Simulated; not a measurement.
# CH5AlSSi: results and run times by method

CH5AlSSi (SMILES C1[SiH]2[AlH2-][S+]12) has 9 atoms, and is taken here as neutral and with spin multiplicity 1. A run at the r²SCAN-D4/def2-SVP level (93 basis functions) finished in 4.2 s, on 2 threads of an Intel Xeon at 2.5 GHz (Skylake/Cascade Lake). Every run below took under ten seconds.

Neighbour distances include: Si–S 2.41 Å, Al–S 2.34 Å, Al–Si 2.45 Å, C–S 1.83 Å. Single points, computed with an electronic-structure code. Each one ran with 2 threads of an Intel Xeon at 2.5 GHz (Skylake/Cascade Lake).

| Method | Basis | Energy (hartree) | Wall time | Notes |
| --- | --- | --- | --- | --- |
| r²SCAN-D4 | def2-SVP (93 functions) | −970.79061 | 4.2 s | no search from other starts |
| HF | STO-3G (37 functions) | −958.08483 | 1.1 s |  |

No ratio is drawn from the two times, since the runs differ in settings.

The r²SCAN-D4/def2-SVP run was launched with `dft run input.yaml --threads 2 --pin off --max-ram 4350MiB --events-out events.jsonl --progress --plain --runs-dir runs`.

Times are wall-clock times, each measured once on a host shared with other jobs, which makes it rough. The times of the program are those of a development build of December 2026. Unless noted, its times include a search for a lower state from other starts. The results hold for the settings shown, and need not be converged.
